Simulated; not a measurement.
# What PBE and PBE0 cost for C3OF2

The system is a periodic cell of composition C3OF2. A run at the PBE0 level (24 atoms, 2×4×2 k mesh) finished in 85 s, on 6 threads of an AMD EPYC 9R45 (Zen 5). Every run below took under five minutes.

Starting cell: 24 atoms, space group P2_1/c, edges of 6.521, 5.351 and 8.819 Å, angles of 90°, 106.9° and 90°, 12.27 Å³ per atom. Relaxations of cell and atoms, computed with an electronic-structure code. Settings: a 2×2×2 k mesh; no spin polarisation. Each one ran with 6 threads of an AMD EPYC 9R45 (Zen 5).
- PBE (plane waves to 420 eV with PAW (an earlier set)): 36 s; relaxed volume 15.66 Å³/atom, gap 1.84 eV
- PBEsol (plane waves to 420 eV with PAW (an earlier set)): 30 s; relaxed volume 14.44 Å³/atom, gap 1.69 eV
- r²SCAN (plane waves to 500 eV with PAW (an earlier set)): 27 s; relaxed volume 12.54 Å³/atom, gap 1.93 eV

No ratio to PBE is drawn for r²SCAN, since the runs differ in settings.

Another cell: 24 atoms, space group P2_1/c, edges of 6.717, 5.386 and 8.765 Å, angles of 90°, 108.3° and 90°, 12.54 Å³ per atom. Single point with forces, stress, DOS, Bader charges, populations and fields on a grid, run with an electronic-structure code. Settings: plane waves to 420 eV with PAW (an earlier set); a 2×4×2 k mesh; no spin polarisation. PBE0 took 85 s on 6 threads of an AMD EPYC 9R45 (Zen 5). Result: gap 3.66 eV, pressure −1.1 GPa, largest force 0.773 eV/Å.

The forces show that the atoms are well away from equilibrium.

The PBE0 run was launched with `dft run input.yaml --threads 6 --pin off --max-ram 14336MiB --backend cpu --events-out ev --progress --plain --runs-dir out`.

Each time is the wall time of a single run on a host shared with other jobs, which makes it rough. The times of the program are those of a development build of December 2026. Gaps are read on the k mesh, which can miss the band edges. Results belong to these settings; their convergence is not shown here.
